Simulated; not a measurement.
# What r²SCAN and CCSD(T) cost for C3H5NOSi

C3H5NOSi (SMILES N#CC1OC1[SiH3]) has 11 atoms, and is taken here as neutral and with spin multiplicity 1. A run at the CCSD(T)/def2-SVP level (113 basis functions) needed 55 s, on 2 threads of an Intel Xeon at 2.5 GHz (Skylake/Cascade Lake). Every run below took under a minute.

Neighbour distances include: Si–C 1.90 Å, C–O 1.41 to 1.44 Å, C–N 1.16 Å, C–C 1.45 to 1.49 Å. Single points, run with an electronic-structure code. Hardware for each run: 2 threads of an Intel Xeon at 2.5 GHz (Skylake/Cascade Lake).
- MP2 (def2-TZVPP, 267 functions; 10 frozen orbitals): 49 s; energy −535.81088 hartree, correlation energy −1.01863 hartree
- CCSD(T) (def2-SVP, 113 functions; 10 frozen orbitals): 55 s; energy −535.30350 hartree, correlation energy −0.90217 hartree

No ratio is drawn from the two times, since the runs differ in settings.

Another geometry was used too. Neighbour distances include: Si–C 1.90 Å, C–O 1.40 to 1.41 Å, C–N 1.14 Å, C–C 1.43 to 1.48 Å. Single point, run with an electronic-structure code. Settings: def2-SVP (113 functions); no search from other starts. r²SCAN-D4 took 4.8 s on 2 threads of an Intel Xeon at 2.5 GHz (Skylake/Cascade Lake). Result: energy −536.26748 hartree, HOMO–LUMO gap 6.18 eV.

The CCSD(T)/def2-SVP run was launched with `dft run input.yaml --threads 2 --pin off --max-ram 5220MiB --events-out events.jsonl --progress --plain --runs-dir runs`.

Times are wall-clock times, each measured once on a shared host, where other jobs can slow it. The times of the program are those of a development build of December 2026. Unless noted, its times include a search for a lower state from other starts. The results hold for the settings shown, and need not be converged.
